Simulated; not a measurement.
# C3H7AlOS at 3 levels of theory: results, times and hardware

C3H7AlOS has 13 atoms, and is taken here as neutral and with spin multiplicity 1. A run at the CCSD(T)/def2-SVP level (127 basis functions) took 20 s, on 2 threads of an Arm Neoverse V1.

Neighbour distances include: Al–S 2.66 Å, C–S 1.89 Å, Al–O 1.73 Å, Al–C 1.94 Å. Single points, computed with an electronic-structure code. Each one ran with 2 threads of an Arm Neoverse V1.

| Method | Basis | Energy (hartree) | Correlation energy (hartree) | Wall time | Notes |
| --- | --- | --- | --- | --- | --- |
| MP2 | def2-TZVPP (306 functions) | −833.09936 | −0.98672 | 11 s | 14 frozen orbitals |
| CCSD(T) | def2-SVP (127 functions) | −832.53878 | −0.87337 | 20 s | 14 frozen orbitals |

No cost ratio is given, since the runs differ in settings.

Another geometry was used too. Neighbour distances include: Al–S 2.46 Å, C–S 1.89 Å, Al–O 1.65 Å, Al–C 2.00 Å. Single point, computed with an electronic-structure code. Settings: def2-SVP (127 functions); no search from other starts. r²SCAN-D4 took 2.8 s on 2 threads of an Arm Neoverse V1. Result: energy −833.87999 hartree, HOMO–LUMO gap 5.05 eV.

The CCSD(T)/def2-SVP run was launched with `dft run input.yaml --threads 2 --pin off --max-ram 5220MiB --events-out events.jsonl --progress --plain --runs-dir runs`.

Times are wall-clock times, each measured once on a host shared with other jobs, which makes it rough. The times of the program are those of a development build of December 2026. Unless noted, its times include a search for a lower state from other starts. Results belong to these settings; their convergence is not shown here.
